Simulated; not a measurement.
CH6BFOSi2 at 2 levels of theory: results, times and hardware

CH6BFOSi2 (SMILES F[SiH2]B1CO[SiH2]1) has 12 atoms, and is taken here as neutral and with spin multiplicity 1. A geometry optimisation at the PBE0-D4/STO-3G level (44 basis functions) took 83 s, on 1 thread of an AMD EPYC 7B13 (Zen 3). Every run below took under five minutes.

Neighbour distances at the start include: Si–F 1.69 Å, Si–O 1.68 Å, B–Si 1.88 to 1.96 Å, C–O 1.47 Å. Geometry optimisations, run with an electronic-structure code.

Method   Basis                     Energy (hartree)  Dipole (D)  Wall time  Hardware                         Notes
PBE-D4   def2-SVP (122 functions)  −819.69843        1.22        25 s       4 threads, Arm Neoverse V2
PBE0-D4  STO-3G (44 functions)     −810.15399        0.85        83 s       1 thread, AMD EPYC 7B13 (Zen 3)  unrestricted

No ratio is drawn from the two times, since the runs differ in hardware and settings.

The PBE0-D4/STO-3G run was launched with:
    dft run input.yaml --threads 1 --pin off --max-ram 2048MiB --backend cpu --events-out ev --progress --plain --runs-dir out

Times are wall-clock times, each measured once on a host shared with other jobs, which makes it rough. The program was a development build of December 2026, and later builds may differ in speed. Unless noted, its times include a search for a lower state from other starts. Results belong to these settings; their convergence is not shown here.
